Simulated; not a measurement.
Timings for B5N5: PBE, CCSD(T) and more

B5N5 has 10 atoms, and is taken here with a charge of +1 and with spin multiplicity 2. A run at the CCSD(T)/def2-SVP level (140 basis functions) finished in 2.2 min, on 4 threads of an Arm Neoverse V2, building on an earlier run.

Neighbour distances: B–N 1.33 Å. Single points, run with an electronic-structure code. Settings: unrestricted; no search from other starts. Each one ran with 4 threads of an Arm Neoverse V2.

Method   Basis                      Energy (hartree)  Correlation energy (hartree)  Wall time  Notes
PBE-D4   def2-TZVP (310 functions)  −397.56608        –                             23 s       started from an earlier run
PBE0-D4  def2-TZVP (310 functions)  −397.56895        –                             2.0 min
B2PLYP   def2-TZVP (310 functions)  −397.73629        –                             61 s       10 frozen orbitals; started from an earlier run
CCSD(T)  def2-SVP (140 functions)   −396.48631        −1.17752                      2.2 min    10 frozen orbitals; started from an earlier run

No ratio to PBE-D4/def2-TZVP is drawn for PBE0-D4/def2-TZVP, B2PLYP/def2-TZVP or CCSD(T)/def2-SVP, because of different settings or a start from an earlier run.

The CCSD(T)/def2-SVP run was launched with:
    dft run in.yaml --threads 4 --pin off --events-out ev --progress --plain --max-ram 4787MiB

Times are wall-clock times, each measured once on a shared host, where other jobs can slow it. The program was a development build of December 2026, and later builds may differ in speed. Results belong to these settings; their convergence is not shown here.
